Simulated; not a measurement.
# How long does CCSD(T) take for C4H11AlSi?

C4H11AlSi has 17 atoms, and is taken here as neutral and with spin multiplicity 1. A run at the CCSD(T)/def2-SVP level (147 basis functions) took 19 s, on 4 threads of an Arm Neoverse V1. Every run below took under a minute.

Neighbour distances include: Si–C 1.88 Å, Al–C 1.98 to 2.24 Å, C–C 1.41 to 1.43 Å, Si–H 1.51 Å. Single points, run with an electronic-structure code. Hardware for each run: 4 threads of an Arm Neoverse V1.

| Method | Basis | Energy (hartree) | Correlation energy (hartree) | Wall time | Notes |
| --- | --- | --- | --- | --- | --- |
| MP2 | def2-TZVPP (362 functions) | −689.67125 | −0.90051 | 9.0 s | 14 frozen orbitals |
| CCSD(T) | def2-SVP (147 functions) | −689.25302 | −0.84083 | 19 s | 14 frozen orbitals |

No ratio is drawn from the two times, since the runs differ in settings.

The CCSD(T)/def2-SVP run was launched with `dft run input.yaml --threads 4 --pin off --max-ram 7830MiB --events-out events.jsonl --progress --plain --runs-dir runs`.

Each time is the wall time of a single run on a host shared with other jobs, which makes it rough. The program was a development build of December 2026, and later builds may differ in speed. Unless noted, its times include a search for a lower state from other starts. Results belong to these settings; their convergence is not shown here.
